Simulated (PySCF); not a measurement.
# How long does PBE0 take for C9H9F?

C9H9F (SMILES C=CCc1ccc(F)cc1) has 19 atoms, and is taken here as neutral and with spin multiplicity 1. An NMR calculation at the PBE0/pcSseg-1 level (215 basis functions) took 37 s in PySCF, on 1 thread of an Arm Neoverse V1.

Neighbour distances: C–F 1.33 Å, C–C 1.33 to 1.51 Å, C–H 1.09 to 1.10 Å. NMR calculations, run with PySCF 2.14.0 (with in-house routines). Settings: pcSseg-1 (215 functions); density fitting.
- B97-2: 34 s on 1 thread of an Arm Neoverse V2; mean C shielding 60.2 ppm, mean H shielding 25.62 ppm, HOMO–LUMO gap 6.12 eV
- PBE0 (continuum solvent, tetrahydrofuran): 37 s on 1 thread of an Arm Neoverse V1; mean C shielding 57.8 ppm, mean H shielding 25.29 ppm, HOMO–LUMO gap 6.41 eV

No ratio is drawn from the two times, since the runs differ in hardware and settings.

Each time is the wall time of a single run on a shared host, where other jobs can slow it. The results hold for the settings shown, and need not be converged.
